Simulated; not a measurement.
# LiSiH2F at 2 levels of theory: results, times and hardware

LiSiH2F has 5 atoms, and is taken here as neutral and with spin multiplicity 1. A run at the CCSD(T)/def2-TZVPP level (120 basis functions) finished in 7.2 s, on 1 thread of an Arm Neoverse V2. Every run below took under ten seconds.

Neighbour distances include: Si–F 1.78 Å, Li–Si 2.34 Å, Li–F 1.77 Å, Si–H 1.58 Å. Single points, computed with an electronic-structure code. Hardware for each run: 1 thread of an Arm Neoverse V2.

| Method | Basis | Energy (hartree) | Correlation energy (hartree) | HOMO–LUMO gap (eV) | Dipole (D) | Wall time | Notes |
| --- | --- | --- | --- | --- | --- | --- | --- |
| PBE0 | def2-TZVPD (118 functions) | −397.91876 | – | 4.71 | 5.32 | 2.2 s | also forces |
| CCSD(T) | def2-TZVPP (120 functions) | −397.54445 | −0.46342 | – | – | 7.2 s | 6 frozen orbitals |

No cost ratio is given, since the runs differ in settings.

The CCSD(T)/def2-TZVPP run was launched with `dft run input.yaml --threads 1 --pin off --max-ram 2610MiB --events-out events.jsonl --progress --plain --runs-dir runs`.

Each time is the wall time of a single run on a host shared with other jobs, which makes it rough. The times of the program are those of a development build of December 2026. Unless noted, its times include a search for a lower state from other starts. Results belong to these settings; their convergence is not shown here.
